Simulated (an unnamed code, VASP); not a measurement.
# BaPbO3 at 2 levels of theory: results, times and hardware

The system is a crystal of composition BaPbO3. A relaxation of cell and atoms at the r²SCAN+rVV10 level (10 atoms, 8×8×4 k mesh) took 2.5 min in the unnamed code, on 4 threads of an Arm Neoverse V1.

Starting cell: 10 atoms, space group Cmcm, edges of 5.927, 5.927 and 8.138 Å, angles of 90°, 90° and 146.8°, 15.65 Å³ per atom. Relaxation of cell and atoms, computed with the unnamed code. Further output: fields on a grid. Settings: plane waves to 500 eV with PAW; an 8×8×4 k mesh; no spin polarisation. r²SCAN+rVV10 took 2.5 min on 4 threads of an Arm Neoverse V1. Result: relaxed volume 15.65 Å³/atom, gap 1.35 eV.

The cell is the same as at the start above. Single point with forces and stress, run with VASP 6.6.1. Settings: plane waves to 600 eV with PAW (Ba_sv, O, Pb_d); a 6×6×4 k mesh; no spin polarisation; PBEsol, with 1 MPI rank on an Intel Xeon. Result: gap 0.86 eV, pressure 1.2 GPa, largest force 0.122 eV/Å.

The r²SCAN+rVV10 run was launched with `dft run input.yaml --threads 4 --pin off --max-ram 4608MiB --backend cpu --events-out ev --progress --plain --runs-dir out`.

Each time is the wall time of a single run on a shared host, where other jobs can slow it. The unnamed code was a development build of December 2026, and later builds may differ in speed. Gaps are read on the k mesh, which can miss the band edges. Results belong to these settings; their convergence is not shown here.
